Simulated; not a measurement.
The cost of calculations on S3

S3 has 3 atoms, and is taken here with a charge of +1 and with spin multiplicity 4, which need not be its ground state. A run at the CCSD(T)/def2-TZVPP level (126 basis functions) finished in 4.9 s, on 4 threads of an Arm Neoverse V1, building on an earlier run. Every run below took under ten seconds.

Neighbour distances: S–S 2.03 Å. Single points, computed with an electronic-structure code. Settings: unrestricted; no search from other starts; started from an earlier run. Each one ran with 4 threads of an Arm Neoverse V1.

Method     Basis                       Energy (hartree)  Correlation energy (hartree)  Wall time  Notes
BLYP-D4    def2-TZVP (111 functions)   −1194.26262       –                             1.0 s
PBE-D4     def2-TZVP (111 functions)   −1193.74391       –                             0.85 s
r²SCAN-D4  def2-TZVP (111 functions)   −1194.16043       –                             2.3 s
HF         def2-TZVP (111 functions)   −1192.28786       –                             1.4 s
BHLYP-D4   def2-TZVP (111 functions)   −1194.23038       –                             1.4 s
HSE06-D4   def2-TZVP (111 functions)   −1193.80271       –                             1.4 s
ωB97X-V    def2-TZVP (111 functions)   −1194.03494       –                             4.5 s
MP2        def2-TZVP (111 functions)   −1192.72969       −0.44182                      0.75 s     15 frozen orbitals
RPA@PBE    def2-TZVP (111 functions)   −1193.02110       −0.78336                      1.2 s      15 frozen orbitals
CCSD(T)    def2-TZVPP (126 functions)  −1192.81185       −0.52375                      4.9 s      15 frozen orbitals

No ratio to PBE-D4/def2-TZVP is drawn for the higher levels, because of different settings or a start from an earlier run.

The CCSD(T)/def2-TZVPP run was launched with:
    dft run in.yaml --threads 4 --pin off --events-out ev --progress --plain --max-ram 3916MiB

Each time is the wall time of a single run on a host shared with other jobs, which makes it rough. The program was a development build of December 2026, and later builds may differ in speed. Results belong to these settings; their convergence is not shown here.
